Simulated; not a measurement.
# Cd9Zn7S16: results and run times by method

The system is a periodic cell of composition Cd9Zn7S16. A run at the HSE06 level (128 atoms, 1×1×1 k mesh) needed 3.1 min, on one NVIDIA GB300 GPU and 8 threads of an Arm Neoverse V2. Every run below took under five minutes.

Cell: 128 atoms, space group P1, edges of 15.885 Å, angles of 60°, 22.14 Å³ per atom. Single points with forces, populations and analysis of states, computed with an electronic-structure code. Settings: a 1×1×1 k mesh; no spin polarisation. Each one ran with one NVIDIA GB300 GPU and 8 threads of an Arm Neoverse V2.

| Method | Basis | Gap (eV) | Largest force (eV/Å) | Wall time |
| --- | --- | --- | --- | --- |
| PBE | PAW, 420 eV | 1.46 | 0.064 | 8.0 s |
| r²SCAN | PAW, 500 eV | 1.94 | 0.107 | 15 s |
| HSE06 | PAW, 420 eV | 2.58 | 0.129 | 3.1 min |

No ratio to PBE is drawn for r²SCAN or HSE06, because of different settings or a GPU on a shared host. The gap is 1.12 eV wider with HSE06 than with PBE.

The HSE06 run was launched with `dft run in.yaml --threads 8 --pin off --max-ram 118750MiB --runs-dir r --events-out ev --progress --plain --backend cuda --devices 0,`.

Each time is the wall time of a single run on a host shared with other jobs, which makes it rough. Other jobs may have used the GPU too. The program was a development build of December 2026, and later builds may differ in speed. Gaps are read on the k mesh, which can miss the band edges. The results hold for the settings shown, and need not be converged.
